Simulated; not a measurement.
# CClFSi at 6 levels of theory: results, times and hardware

CClFSi has 4 atoms, and is taken here as neutral and with spin multiplicity 1. A run at the CCSD(T)/def2-TZVPP level (146 basis functions) finished in 16 s, on 2 threads of an Arm Neoverse V2. Every run below took under a minute.

Neighbour distances: Cl–F 1.82 Å, C–Cl 1.55 Å, Si–C 1.70 Å. Single points, computed with an electronic-structure code. Settings: def2-TZVPP (146 functions). Each run used 2 threads of an Arm Neoverse V2.

| Method | Energy (hartree) | Correlation energy (hartree) | HOMO–LUMO gap (eV) | Wall time | Notes |
| --- | --- | --- | --- | --- | --- |
| PBE-D4 | −887.05567 | – | – | 1.6 s |  |
| r²SCAN-D4 | −887.38939 | – | – | 3.5 s |  |
| B3LYP-D4 | −887.54599 | – | – | 1.4 s |  |
| PBE0-D4 | −887.08923 | – | 2.51 | 1.4 s |  |
| ωB97M-V | −887.42246 | – | – | 5.0 s |  |
| CCSD(T) | −886.32704 | −0.78665 | – | 16 s | 12 frozen orbitals |

On like hardware and at like settings, r²SCAN-D4 took about 2.2 times as long as PBE-D4, ωB97M-V about 3.2 times and CCSD(T) about 10 times.

The CCSD(T) run was launched with `dft run in.yaml --threads 2 --pin off --events-out ev --progress --plain --max-ram 4352MiB`.

Times are wall-clock times, each measured once on a shared host, where other jobs can slow it. The program was a development build of December 2026, and later builds may differ in speed. Unless noted, its times include a search for a lower state from other starts. The results hold for the settings shown, and need not be converged.
